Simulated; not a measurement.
# Timings for Ga14PN16: PBE, HSE06 and more

The system is a supercell of composition Ga14PN16 with a charge of +1 per cell. A run at the HSE06 level (31 atoms, 1×1×1 shifted k mesh) needed 70 s, on 8 threads of an Arm Neoverse V1, building on an earlier run. Every run below took under five minutes.

Cell: 31 atoms, edges of 6.437, 6.437 and 10.487 Å, angles of 90°, 90° and 120°, 12.14 Å³ per atom. Single points with forces, computed with an electronic-structure code. Settings: a 1×1×1 shifted k mesh; no spin polarisation. Each run used 8 threads of an Arm Neoverse V1.
- PBE (plane waves to 550 eV with PAW (an earlier set)): 5.7 s; gap 0.25 eV, largest force 0.021 eV/Å
- r²SCAN (plane waves to 500 eV with PAW (an earlier set)): 7.4 s; gap 0.28 eV, largest force 0.281 eV/Å
- HSE06 (plane waves to 420 eV with PAW (an earlier set); started from an earlier run; also populations and analysis of states): 70 s; gap 0.72 eV, largest force 0.409 eV/Å

No ratio to PBE is drawn for r²SCAN or HSE06, since the runs differ in settings. At one k point in this cell, the results of HSE06 may be off.

The HSE06 run was launched with `dft run input.yaml --threads 8 --pin off --max-ram 19783MiB --backend cpu --events-out ev --progress --plain --runs-dir out`.

Times are wall-clock times, each measured once on a host shared with other jobs, which makes it rough. The program was a development build of December 2026, and later builds may differ in speed. Gaps lie between the cell's highest filled and lowest empty level on the k mesh. The 1×1×1 mesh is coarse, and a denser one would cost more. Results belong to these settings; their convergence is not shown here.
